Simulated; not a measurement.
# Timings for IrAl3: PBE and r²SCAN

The system is a crystal of composition IrAl3. A relaxation of cell and atoms at the r²SCAN level (8 atoms, 12×12×6 k mesh) needed 2.9 min, on 1 thread of an Arm Neoverse V1. Every run below took under five minutes.

Starting cell: 8 atoms, space group P6_3/mmc, edges of 4.298, 4.298 and 7.796 Å, angles of 90°, 90° and 120°, 15.59 Å³ per atom. Relaxations of cell and atoms, run with an electronic-structure code. Settings: a 12×12×6 k mesh; no spin polarisation. Hardware for each run: 1 thread of an Arm Neoverse V1.
- PBE-D3(BJ) (plane waves to 420 eV with PAW): 93 s; relaxed volume 15.13 Å³/atom, no gap
- r²SCAN (plane waves to 500 eV with PAW): 2.9 min; relaxed volume 15.29 Å³/atom, no gap

No cost ratio is given, since the runs differ in settings.

The r²SCAN run was launched with `dft run input.yaml --threads 1 --pin off --max-ram 2560MiB --backend cpu --events-out ev --progress --plain --runs-dir out`.

Times are wall-clock times, each measured once on a host shared with other jobs, which makes it rough. The program was a development build of December 2026, and later builds may differ in speed. Results belong to these settings; their convergence is not shown here.
